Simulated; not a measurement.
# The cost of calculations on GaAlSi2H7F

GaAlSi2H7F (SMILES [F][Al]([GaH2])[SiH2][SiH3]) has 12 atoms, and is taken here as neutral and with spin multiplicity 1. A run at the CCSD(T)/def2-TZVPP level (303 basis functions) finished in 11 s, on one NVIDIA H100 GPU and 2 threads of an AMD EPYC 7R13 (Zen 3). Every run below took under a minute.

Neighbour distances include: Ga–Al 2.51 Å, Si–Si 2.35 Å, Al–Si 2.46 Å, Al–F 1.65 Å. Single points, run with an electronic-structure code. Hardware for each run: one NVIDIA H100 GPU and 2 threads of an AMD EPYC 7R13 (Zen 3).

| Method | Basis | Energy (hartree) | Correlation energy (hartree) | HOMO–LUMO gap (eV) | Dipole (D) | Wall time | Notes |
| --- | --- | --- | --- | --- | --- | --- | --- |
| LDA | def2-TZVPP (303 functions) | −2843.35684 | – | 2.78 | – | 6.5 s |  |
| BLYP-D4 | def2-TZVPP (303 functions) | −2850.51485 | – | 2.87 | – | 4.7 s |  |
| B97M-V | def2-TZVPP (303 functions) | −2849.84095 | – | 3.11 | – | 8.0 s |  |
| r²SCAN-D4 | def2-TZVPP (303 functions) | −2850.31517 | – | 3.18 | 1.58 | 7.0 s | also forces |
| HSE06-D4 | def2-TZVPP (303 functions) | −2849.71968 | – | 3.75 | – | 7.5 s |  |
| PBE0-D4 | def2-TZVPP (303 functions) | −2849.74495 | – | 4.50 | – | 8.0 s |  |
| r²SCAN0-D4 | def2-TZVPP (303 functions) | −2850.26367 | – | 4.69 | – | 5.5 s |  |
| PBE-QIDH | def2-TZVPP (303 functions) | −2849.12385 | – | – | – | 7.0 s | 25 frozen orbitals |
| MP2 | def2-QZVPP (566 functions) | −2847.84984 | −1.11093 | – | – | 9.5 s | 25 frozen orbitals |
| RPA@PBE | def2-TZVPP (303 functions) | −2847.98606 | −1.41268 | – | – | 6.0 s | 25 frozen orbitals |
| CCSD(T) | def2-TZVPP (303 functions) | −2847.57212 | −0.90335 | – | – | 11 s | 25 frozen orbitals |

No ratio to LDA/def2-TZVPP is drawn for the higher levels, because of different settings or a GPU on a shared host.

The CCSD(T)/def2-TZVPP run was launched with `dft run in.yaml --threads 2 --pin off --events-out ev --progress --plain --max-ram 32768MiB --backend cuda --devices 0, --max-vram 18GiB`.

Times are wall-clock times, each measured once on a host shared with other jobs, which makes it rough. Other jobs may have used the GPU too. The times of the program are those of a development build of December 2026. Unless noted, its times include a search for a lower state from other starts. The results hold for the settings shown, and need not be converged.
